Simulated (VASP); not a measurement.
# What PBE and r²SCAN cost for TbIn3

The system is a crystal of composition TbIn3. A run at the r²SCAN level (4 atoms, 6×6×6 k mesh) needed 34 min in VASP, with 1 MPI rank on an AMD EPYC (Zen 5).

Cell: 4 atoms, space group Pm-3m, edges of 4.590 Å, angles of 90°, 24.17 Å³ per atom. Single points, computed with VASP 6.6.1. Settings: a 6×6×6 k mesh.

| Method | Basis | Gap (eV) | Pressure (GPa) | Net moment (μB) | Wall time | Hardware | Notes |
| --- | --- | --- | --- | --- | --- | --- | --- |
| LDA+U | PAW (In_d, Tb), 600 eV | none | −2.3 | – | 3.0 min | 1 MPI rank, Intel Xeon | U = 5 eV on Tb; no spin polarisation |
| PBE | PAW (In_d, Tb), 600 eV | none | 2.8 | 5.84 | 15 min | 1 MPI rank, Intel Xeon Platinum 8375C (Ice Lake) | spin-polarised; also populations |
| r²SCAN | PAW (In_d, Tb), 800 eV | none | 1.1 | 5.97 | 34 min | 1 MPI rank, AMD EPYC (Zen 5) | spin-polarised; also populations |

No ratio to PBE is drawn for r²SCAN, since the runs differ in hardware and settings. The time of r²SCAN includes a first step with PBE, which took 14 min.

Each step of the r²SCAN run was launched with `mpirun -np 1 vasp_std > vasp.out`.

Times are wall-clock times, each measured once on a host shared with other jobs, which makes it rough. Some runs may not have reached the lowest state. Results belong to these settings; their convergence is not shown here.
